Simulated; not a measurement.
# How long does CCSDT(Q) take for SiOCl?

SiOCl has 3 atoms, and is taken here as neutral and with spin multiplicity 6, which need not be its ground state. A run at the CCSDT(Q)/cc-pVTZ level (98 basis functions) finished in 2.1 min, on one NVIDIA H100 GPU and 2 threads of an AMD EPYC 7R13 (Zen 3).

Neighbour distances: Si–Cl 2.05 Å, Si–O 1.72 Å. Single points, run with an electronic-structure code.

| Method | Basis | Energy (hartree) | Correlation energy (hartree) | Dipole (D) | Wall time | Hardware | Notes |
| --- | --- | --- | --- | --- | --- | --- | --- |
| PBE | cc-pVTZ (98 functions) | −824.18321 | – | – | 2.8 s | 1 × NVIDIA H100 + 2 threads, AMD EPYC 7R13 (Zen 3) | unrestricted |
| B97M-V | cc-pVTZ (98 functions) | −824.36493 | – | – | 6.0 s | 1 × NVIDIA H100 + 2 threads, AMD EPYC 7R13 (Zen 3) | unrestricted |
| r²SCAN | cc-pVTZ (98 functions) | −824.50653 | – | 0.31 | 16 s | 1 × NVIDIA H100 + 2 threads, AMD EPYC 7R13 (Zen 3) | unrestricted; also forces |
| HF | cc-pVTZ (98 functions) | −823.05225 | – | – | 15 s | 1 thread, AMD EPYC 7R13 (Zen 3) | unrestricted |
| B3LYP | cc-pVTZ (98 functions) | −824.61003 | – | – | 2.0 s | 1 × NVIDIA H100 + 2 threads, AMD EPYC 7R13 (Zen 3) | unrestricted |
| PBE0 | cc-pVTZ (98 functions) | −824.23395 | – | 0.44 | 2.6 s | 1 × NVIDIA H100 + 2 threads, AMD EPYC 7R13 (Zen 3) | unrestricted; also forces |
| ωB97M-V | cc-pVTZ (98 functions) | −824.49646 | – | 1.25 | 3.3 s | 1 × NVIDIA H100 + 2 threads, AMD EPYC 7R13 (Zen 3) | unrestricted; also forces |
| B2PLYP | cc-pVTZ (98 functions) | −824.26870 | – | – | 2.7 s | 1 × NVIDIA H100 + 2 threads, AMD EPYC 7R13 (Zen 3) | 11 frozen orbitals; unrestricted |
| RPA@PBE | cc-pVTZ (98 functions) | −823.75988 | −0.81112 | – | 4.9 s | 1 × NVIDIA H100 + 2 threads, AMD EPYC 7R13 (Zen 3) | 11 frozen orbitals; unrestricted |
| SC-NEVPT2(9,7) | cc-pVDZ (50 functions) | −823.26524 | – | – | 21 s | 1 thread, Arm Neoverse V1 | frozen core; restricted open-shell; also forces |
| CCSD(T) | def2-TZVPP (115 functions) | −823.50091 | −0.45462 | – | 17 s | 1 × NVIDIA H100 + 2 threads, AMD EPYC 7R13 (Zen 3) | 11 frozen orbitals; unrestricted |
| CCSDT(Q) | cc-pVTZ (98 functions) | −823.51594 | −0.46367 | – | 2.1 min | 1 × NVIDIA H100 + 2 threads, AMD EPYC 7R13 (Zen 3) | 11 frozen orbitals; unrestricted |

No ratio to PBE/cc-pVTZ is drawn for the higher levels, because of different hardware or settings or searches for a lower state. The T1 diagnostic reaches 0.091, so coupled cluster is less dependable here than usual.

Another geometry was used too. Neighbour distances: Si–Cl 2.24 Å, Si–O 1.91 Å. Single points, run with an electronic-structure code. Settings: cc-pVDZ (50 functions); unrestricted. Each run used 1 thread of an Arm Neoverse N1.

| Method | Energy (hartree) | Correlation energy (hartree) | Wall time | Notes |
| --- | --- | --- | --- | --- |
| PBE | −824.20773 | – | 6.0 s |  |
| MP2 | −823.37435 | −0.31163 | 3.6 s | no frozen orbitals |

No ratio is drawn from the two times, because of searches for a lower state.

The CCSDT(Q)/cc-pVTZ run was launched with `dft run in.yaml --threads 2 --pin off --events-out ev --progress --plain --max-ram 23808MiB --backend cuda --devices 0, --max-vram 18GiB`.

Each time is the wall time of a single run on a host shared with other jobs, which makes it rough. Other jobs may have used the GPU too. The program was a development build of December 2026, and later builds may differ in speed. Unless noted, its times include a search for a lower state from other starts. Results belong to these settings; their convergence is not shown here.
